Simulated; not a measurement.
# S2O at 2 levels of theory: results, times and hardware

S2O (SMILES S=[O+][S-]) has 3 atoms, and is taken here as neutral and with spin multiplicity 1. A run at the r²SCAN-D4/def2-SVP level (50 basis functions) needed 2.5 s, on 1 thread of an AMD EPYC (Zen 3). Every run below took under ten seconds.

Neighbour distances: S–O 1.60 Å. Single points, run with an electronic-structure code. Each one ran with 1 thread of an AMD EPYC (Zen 3).

| Method | Basis | Energy (hartree) | Wall time | Notes |
| --- | --- | --- | --- | --- |
| r²SCAN-D4 | def2-SVP (50 functions) | −871.07902 | 2.5 s | no search from other starts |
| HF | STO-3G (23 functions) | −860.02742 | 0.69 s |  |

No cost ratio is given, since the runs differ in settings.

The r²SCAN-D4/def2-SVP run was launched with `dft run input.yaml --threads 1 --pin off --max-ram 2610MiB --events-out events.jsonl --progress --plain --runs-dir runs`.

Each time is the wall time of a single run on a shared host, where other jobs can slow it. The program was a development build of December 2026, and later builds may differ in speed. Unless noted, its times include a search for a lower state from other starts. The results hold for the settings shown, and need not be converged.
